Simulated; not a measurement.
# The cost of calculations on CHClGaSi

CHClGaSi (SMILES Cl[CH]1[Si][Ga]1) has 5 atoms, and is taken here as neutral and with spin multiplicity 2. A run at the r²SCAN-D4/def2-SVP level (87 basis functions) finished in 4.2 s, on 1 thread of an Intel Xeon 6975P-C (Granite Rapids). Every run below took under ten seconds.

Neighbour distances include: Ga–Si 2.75 Å, Ga–C 2.26 Å, C–Cl 1.83 Å, Si–C 1.88 Å. Single points, run with an electronic-structure code. Settings: unrestricted. Hardware for each run: 1 thread of an Intel Xeon 6975P-C (Granite Rapids).

| Method | Basis | Energy (hartree) | Wall time | Notes |
| --- | --- | --- | --- | --- |
| r²SCAN-D4 | def2-SVP (87 functions) | −2712.55439 | 4.2 s | no search from other starts |
| HF | STO-3G (42 functions) | −2679.06815 | 8.1 s |  |

No ratio is drawn from the two times, since the runs differ in settings. ⟨S²⟩ of the unrestricted determinant reaches 1.80, against 0.75 for a pure spin state.

The r²SCAN-D4/def2-SVP run was launched with `dft run input.yaml --threads 1 --pin off --max-ram 2610MiB --events-out events.jsonl --progress --plain --runs-dir runs`.

Each time is the wall time of a single run on a shared host, where other jobs can slow it. The program was a development build of December 2026, and later builds may differ in speed. Unless noted, its times include a search for a lower state from other starts. Results belong to these settings; their convergence is not shown here.
